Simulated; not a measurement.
# How long does PBE0 take for GaNH5Cl?

GaNH5Cl has 8 atoms, and is taken here as neutral and with spin multiplicity 1. A geometry optimisation at the PBE0/def2-SVP level (89 basis functions) took 20 s, on 2 threads of an Intel Xeon Platinum 8559C (Emerald Rapids). Every run below took under a minute.

Neighbour distances at the start: Ga–N 1.90 Å, Ga–H 1.56 Å, Cl–H 1.34 Å, N–H 1.01 Å. No bond of normal length joins GaNH4 and HCl, which come within 2.25 Å. Geometry optimisation, computed with an electronic-structure code. Settings: def2-SVP (89 functions). PBE0 took 20 s on 2 threads of an Intel Xeon Platinum 8559C (Emerald Rapids). Result: energy −2441.98258 hartree, dipole 5.85 D.

Neighbour distances at the start: Ga–N 1.90 Å, Ga–H 1.55 Å, Cl–H 1.34 Å, N–H 1.02 Å. No bond of normal length joins GaNH4 and HCl, which come within 2.25 Å. Geometry optimisation, computed with an electronic-structure code. Settings: def2-SVP (89 functions). r²SCAN took 48 s on 2 threads of an Arm Neoverse V1. Result: energy −2442.38583 hartree, dipole 5.88 D.

The PBE0 run was launched with `dft run input.yaml --threads 2 --pin off --max-ram 3072MiB --backend cpu --events-out ev --progress --plain --runs-dir out`.

Times are wall-clock times, each measured once on a shared host, where other jobs can slow it. The times of the program are those of a development build of December 2026. Unless noted, its times include a search for a lower state from other starts. Results belong to these settings; their convergence is not shown here.
